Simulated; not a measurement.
# What PBE and RPA@PBE cost for TaGe12

TaGe12 has 13 atoms, and is taken here as neutral and with spin multiplicity 2. A run at the RPA@PBE/def2-SVP level (416 basis functions) took 17 s, on one NVIDIA H100 GPU and 2 threads of an AMD EPYC 7R13 (Zen 3), building on an earlier run. Every run below took under a minute.

Neighbour distances: Ta–Ge 2.62 to 3.00 Å, Ge–Ge 2.43 to 2.84 Å. Single points, run with an electronic-structure code. Settings: unrestricted; no search from other starts; core potential; started from an earlier run. Each run used one NVIDIA H100 GPU and 2 threads of an AMD EPYC 7R13 (Zen 3).

| Method | Basis | Energy (hartree) | Correlation energy (hartree) | Dipole (D) | Wall time | Notes |
| --- | --- | --- | --- | --- | --- | --- |
| LDA | def2-TZVP (616 functions) | −24943.59998 | – | – | 12 s | density fitting |
| PBE-D4 | def2-TZVP (616 functions) | −24977.78129 | – | 1.65 | 14 s | density fitting; also forces |
| r²SCAN-D4 | def2-TZVP (616 functions) | −24981.34132 | – | – | 15 s | density fitting |
| PBE0-D4 | def2-TZVP (616 functions) | −24978.29903 | – | – | 14 s | density fitting |
| MP2 | def2-SVP (416 functions) | −24960.81253 | −3.12846 | – | 33 s | 108 frozen orbitals |
| RPA@PBE | def2-SVP (416 functions) | −24961.61031 | −4.17424 | – | 17 s | 108 frozen orbitals |

No ratio to PBE-D4/def2-TZVP is drawn for the higher levels, since the runs differ in settings. ⟨S²⟩ of the unrestricted determinant reaches 1.32, against 0.75 for a pure spin state.

The RPA@PBE/def2-SVP run was launched with `dft run in.yaml --threads 2 --pin off --events-out ev --progress --plain --max-ram 22528MiB --backend cuda --devices 0, --max-vram 18GiB`.

Each time is the wall time of a single run on a host shared with other jobs, which makes it rough. Other jobs may have used the GPU too. The times of the program are those of a development build of December 2026. The results hold for the settings shown, and need not be converged.
